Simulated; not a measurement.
# Timings for Li3N2: PBE, HSE06 and more

Li3N2 has 5 atoms, and is taken here with a charge of −1 and with spin multiplicity 1. A run at the HSE06-D4/def2-TZVPD level (125 basis functions) needed 0.90 s, on 4 threads of an Arm Neoverse V2, building on an earlier run. Every run below took under ten seconds.

Neighbour distances: N–N 1.20 Å, Li–N 1.80 to 1.95 Å, Li–Li 2.80 Å. Single points, run with an electronic-structure code. Settings: def2-TZVPD (125 functions); no search from other starts; started from an earlier run. Hardware for each run: 4 threads of an Arm Neoverse V2.

| Method | Energy (hartree) | HOMO–LUMO gap (eV) | Wall time | Notes |
| --- | --- | --- | --- | --- |
| PBE-D4 | −131.93024 | 0.17 | 1.0 s | also forces |
| r²SCAN-D4 | −132.03247 | 0.21 | 1.8 s |  |
| HSE06-D4 | −131.91609 | 0.24 | 0.90 s |  |
| PBE0-D4 | −131.92201 | 0.74 | 1.1 s |  |
| r²SCANh-D4 | −132.01949 | 0.43 | 1.6 s |  |

No ratio to PBE-D4 is drawn for the higher levels, since the runs differ in settings. The highest filled level lies above zero in at least one run, where the extra charge is then held only by the finite basis.

The HSE06-D4 run was launched with `dft run in.yaml --threads 4 --pin off --events-out ev --progress --plain --max-ram 3916MiB`.

Times are wall-clock times, each measured once on a host shared with other jobs, which makes it rough. The times of the program are those of a development build of December 2026. The results hold for the settings shown, and need not be converged.
